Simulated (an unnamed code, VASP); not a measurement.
# What r²SCAN cost for La2InP3

The system is a crystal of composition La2InP3. A relaxation of cell and atoms at the r²SCAN+rVV10 level (6 atoms, 8×8×8 k mesh) finished in 3.2 min in the unnamed code, on 2 threads of an Arm Neoverse V2.

Starting cell: 6 atoms, space group Immm, edges of 8.304 Å, angles of 152.7°, 145.7° and 44.4°, 24.60 Å³ per atom. Relaxation of cell and atoms, computed with the unnamed code. Settings: plane waves to 500 eV with PAW; an 8×8×8 k mesh; no spin polarisation. r²SCAN+rVV10 took 3.2 min on 2 threads of an Arm Neoverse V2. Result: relaxed volume 25.43 Å³/atom, no gap.

The cell is the same as at the start above. Single point with forces and stress, run with VASP 6.6.1. Settings: plane waves to 500 eV with PAW (In_d, La, P); a 6×6×6 k mesh; no spin polarisation; PBEsol, with 1 MPI rank on an Intel Xeon. Result: no gap, pressure 0.0 GPa.

The r²SCAN+rVV10 run was launched with `dft run input.yaml --threads 2 --pin off --max-ram 2211MiB --backend cpu --events-out ev --progress --plain --runs-dir out`.

Each time is the wall time of a single run on a host shared with other jobs, which makes it rough. The unnamed code was a development build of December 2026, and later builds may differ in speed. The results hold for the settings shown, and need not be converged.
